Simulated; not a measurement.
C7H6OS: results and run times by method

C7H6OS (SMILES OC=C1C=CC1C#CS) has 15 atoms, and is taken here as neutral and with spin multiplicity 1. A run at the r²SCAN-D4/def2-SVP level (160 basis functions) finished in 2.1 s, on 2 threads of an AMD EPYC 9R45 (Zen 5). Every run below took under ten seconds.

Neighbour distances include: C–S 1.70 Å, C–O 1.35 Å, C–C 1.20 to 1.54 Å, S–H 1.34 Å. Single points, computed with an electronic-structure code. Each one ran with 2 threads of an AMD EPYC 9R45 (Zen 5).

Method     Basis                     Energy (hartree)  HOMO–LUMO gap (eV)  Wall time  Notes
r²SCAN-D4  def2-SVP (160 functions)  −743.01164        3.95                2.1 s      no search from other starts
HF         STO-3G (55 functions)     −732.14568        –                   0.30 s

No cost ratio is given, since the runs differ in settings.

The r²SCAN-D4/def2-SVP run was launched with:
    dft run input.yaml --threads 2 --pin off --max-ram 5220MiB --events-out events.jsonl --progress --plain --runs-dir runs

Each time is the wall time of a single run on a host shared with other jobs, which makes it rough. The program was a development build of December 2026, and later builds may differ in speed. Unless noted, its times include a search for a lower state from other starts. The results hold for the settings shown, and need not be converged.
